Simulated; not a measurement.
# C2H5BN: results and run times by method

C2H5BN has 9 atoms, and is taken here with a charge of −1 and with spin multiplicity 1. A run at the CCSD(T)/def2-TZVPPD level (233 basis functions) needed 4.7 min, on 2 threads of an Intel Xeon Platinum 8488C (Sapphire Rapids). Every run below took under five minutes.

Neighbour distances include: B–N 1.41 Å, C–C 1.36 Å, B–C 1.53 Å, N–H 1.00 to 1.02 Å. Single points, run with an electronic-structure code. Settings: def2-TZVPPD (233 functions). Hardware for each run: 2 threads of an Intel Xeon Platinum 8488C (Sapphire Rapids).
- PBE-D4: 3.4 s; energy −158.63261 hartree
- r²SCAN-D4: 6.0 s; energy −158.74053 hartree
- B3LYP-D4: 3.8 s; energy −158.86445 hartree
- PBE0-D4: 3.9 s; energy −158.64230 hartree, HOMO–LUMO gap 2.46 eV
- ωB97M-V: 12 s; energy −158.76140 hartree
- CCSD(T) (4 frozen orbitals): 4.7 min; energy −158.48547 hartree, correlation energy −0.72292 hartree

With matching settings and hardware, r²SCAN-D4 took about 1.8 times as long as PBE-D4, ωB97M-V about 3.5 times and CCSD(T) about 82 times. The highest filled level lies above zero in at least one run, where the extra charge is then held only by the finite basis.

The CCSD(T) run was launched with `dft run in.yaml --threads 2 --pin off --events-out ev --progress --plain --max-ram 4352MiB`.

Each time is the wall time of a single run on a host shared with other jobs, which makes it rough. The times of the program are those of a development build of December 2026. Unless noted, its times include a search for a lower state from other starts. Results belong to these settings; their convergence is not shown here.
